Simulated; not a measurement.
# Timings for C12H10BrI: PBE and PBE0

C12H10BrI has 24 atoms, and is taken here with a charge of −1 and with spin multiplicity 2. A run at the PBE0-D4/def2-SVP level (276 basis functions) needed 29 s, on 4 threads of an Arm Neoverse V1, building on an earlier run. Every run below took under a minute.

Neighbour distances: C–I 2.33 Å, C–C 1.40 to 1.41 Å, C–H 1.10 to 1.11 Å. No bond of normal length joins Br and C12H10I, which come within 2.55 Å. Single points, run with an electronic-structure code. Settings: def2-SVP (276 functions); unrestricted; no search from other starts; core potential; started from an earlier run. Hardware for each run: 4 threads of an Arm Neoverse V1.
- PBE-D4: 14 s; energy −3333.54763 hartree
- PBE0-D4: 29 s; energy −3333.69352 hartree

No cost ratio is given, because of a start from an earlier run.

The PBE0-D4 run was launched with `dft run in.yaml --threads 4 --pin off --events-out ev --progress --plain --max-ram 6963MiB`.

Each time is the wall time of a single run on a host shared with other jobs, which makes it rough. The times of the program are those of a development build of December 2026. Results belong to these settings; their convergence is not shown here.
